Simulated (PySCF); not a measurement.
# Timings for C5H6BF: PBE, B97-2 and more

C5H6BF (SMILES C=C(F)BC#CC) has 13 atoms, and is taken here as neutral and with spin multiplicity 1. An NMR calculation at the B97-2/pcSseg-1 level (149 basis functions) needed 12 s in PySCF, on 1 thread of an Arm Neoverse V1. Every run below took under a minute.

Neighbour distances include: C–F 1.34 Å, C–C 1.22 to 1.45 Å, B–C 1.51 to 1.55 Å, C–H 1.09 to 1.10 Å. NMR calculations, run with PySCF 2.14.0 (with in-house routines). Settings: pcSseg-1 (149 functions); density fitting. Each one ran with 1 thread of an Arm Neoverse V1.

| Method | Mean C shielding (ppm) | Mean H shielding (ppm) | HOMO–LUMO gap (eV) | Wall time |
| --- | --- | --- | --- | --- |
| LDA | 62.5 | 26.67 | 3.11 | 17 s |
| PBE | 67.4 | 27.11 | 3.20 | 20 s |
| B97-2 | 74.7 | 27.31 | 4.94 | 12 s |
| BHandHLYP | 73.2 | 27.38 | 7.17 | 12 s |
| ωB97X-D | 73.9 | 27.33 | 8.78 | 17 s |

On like hardware and at like settings, ωB97X-D took about 0.84 times as long as PBE. A ratio under one can come from fewer iterations or a quieter host.

Each time is the wall time of a single run on a shared host, where other jobs can slow it. The results hold for the settings shown, and need not be converged.
